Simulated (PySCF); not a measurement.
# C4H6GaN: results and run times by method

C4H6GaN (SMILES [GaH2][n]1cccc1) has 12 atoms, and is taken here as neutral and with spin multiplicity 1. An NMR calculation at the PBE0/pcSseg-1 level (156 basis functions) finished in 18 s in PySCF, on 1 thread of an Arm Neoverse V1.

Neighbour distances include: Ga–N 1.86 Å, C–N 1.38 Å, C–C 1.36 to 1.41 Å, Ga–H 1.56 Å. NMR calculations, run with PySCF 2.14.0 (with in-house routines). Settings: pcSseg-1 (156 functions); density fitting. Each one ran with 1 thread of an Arm Neoverse V1.
- HCTH407: 24 s; mean C shielding 66.4 ppm, mean H shielding 25.12 ppm, HOMO–LUMO gap 2.66 eV
- PBE0 (also field gradients): 18 s; mean C shielding 63.0 ppm, mean H shielding 25.07 ppm, HOMO–LUMO gap 4.43 eV

No cost ratio is given, since the runs differ in settings.

Times are wall-clock times, each measured once on a host shared with other jobs, which makes it rough. Results belong to these settings; their convergence is not shown here.
